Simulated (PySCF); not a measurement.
# How long does PBE0 take for C7H16BOP?

C7H16BOP (SMILES [BH3-][P+]1(C(C)(C)C)C=C1OC) has 26 atoms, and is taken here as neutral and with spin multiplicity 1. An NMR calculation at the PBE0/pcSseg-1 level (257 basis functions) took 1.8 min in PySCF, on 1 thread of an Arm Neoverse N1. Every run below took under five minutes.

Neighbour distances include: C–P 1.78 to 1.87 Å, B–P 1.92 Å, C–O 1.31 to 1.42 Å, C–C 1.32 to 1.53 Å. NMR calculations, run with PySCF 2.14.0 (with in-house routines). Settings: pcSseg-1 (257 functions); density fitting. Each one ran with 1 thread of an Arm Neoverse N1.
- KT3: 2.4 min; mean C shielding 124.3 ppm, mean H shielding 29.43 ppm, HOMO–LUMO gap 4.93 eV
- PBE0 (continuum solvent, dimethylsulfoxide): 1.8 min; mean C shielding 123.4 ppm, mean H shielding 29.34 ppm, HOMO–LUMO gap 7.01 eV

No cost ratio is given, since the runs differ in settings.

Times are wall-clock times, each measured once on a host shared with other jobs, which makes it rough. The results hold for the settings shown, and need not be converged.
